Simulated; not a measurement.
The cost of calculations on TiGe

TiGe has 2 atoms, and is taken here as neutral and with spin multiplicity 3, which need not be its ground state. A run at the CCSD(T)/def2-QZVPP level (182 basis functions) finished in 86 s, on one NVIDIA H100 GPU and 2 threads of an AMD EPYC 7R13 (Zen 3). Every run below took under ten minutes.

Neighbour distances: Ti–Ge 2.26 Å. Single points, run with an electronic-structure code.

Method    Basis                       Energy (hartree)  Correlation energy (hartree)  Wall time  Hardware                                            Notes
PBE       def2-SVP (63 functions)     −2925.42393       –                             40 s       1 thread, AMD EPYC 7R13 (Zen 3)                     unrestricted
B97M-V    def2-SVP (63 functions)     −2925.34724       –                             1.7 min    1 thread, AMD EPYC 7R13 (Zen 3)                     unrestricted
r²SCAN    def2-SVP (63 functions)     −2925.91750       –                             3.3 min    1 thread, Arm Neoverse V1                           unrestricted
HF        def2-SVP (63 functions)     −2923.33207       –                             61 s       1 thread, AMD EPYC 7R13 (Zen 3)                     unrestricted
B3LYP     def2-SVP (63 functions)     −2926.01482       –                             46 s       1 thread, AMD EPYC 7R13 (Zen 3)                     unrestricted
PBE0      def2-SVP (63 functions)     −2925.48696       –                             59 s       1 thread, Arm Neoverse V1                           unrestricted
ωB97M-V   def2-SVP (63 functions)     −2925.77477       –                             2.4 min    1 thread, Arm Neoverse V1                           unrestricted
B2PLYP    def2-SVP (63 functions)     −2925.26578       –                             2.2 min    1 thread, AMD EPYC 7R13 (Zen 3)                     23 frozen orbitals; unrestricted
RPA@PBE   def2-SVP (63 functions)     −2923.54826       −0.33827                      26 s       1 thread, AMD EPYC 7R13 (Zen 3)                     23 frozen orbitals; unrestricted
CCSD(T)   def2-TZVPP (112 functions)  −2923.87805       −0.24406                      83 s       1 × NVIDIA H100 + 2 threads, AMD EPYC 7R13 (Zen 3)  23 frozen orbitals; restricted open-shell
CCSD(T)   def2-QZVPP (182 functions)  −2923.94253       −0.25131                      86 s       1 × NVIDIA H100 + 2 threads, AMD EPYC 7R13 (Zen 3)  23 frozen orbitals; restricted open-shell
CCSDT(Q)  def2-SVP (63 functions)     −2923.47602       −0.21897                      6.7 min    1 thread, AMD EPYC 7R13 (Zen 3)                     23 frozen orbitals; restricted open-shell

No ratio to PBE/def2-SVP is drawn for the higher levels, because of different hardware or settings or searches for a lower state. ⟨S²⟩ of the unrestricted determinant reaches 3.68, against 2.00 for a pure spin state. The T1 diagnostic reaches 0.097, so coupled cluster is less dependable here than usual.

The CCSD(T)/def2-QZVPP run was launched with:
    dft run in.yaml --threads 2 --pin off --events-out ev --progress --plain --max-ram 24576MiB --backend cuda --devices 0, --max-vram 18GiB

Each time is the wall time of a single run on a shared host, where other jobs can slow it. Other jobs may have used the GPU too. The times of the program are those of a development build of December 2026. Unless noted, its times include a search for a lower state from other starts. Results belong to these settings; their convergence is not shown here.
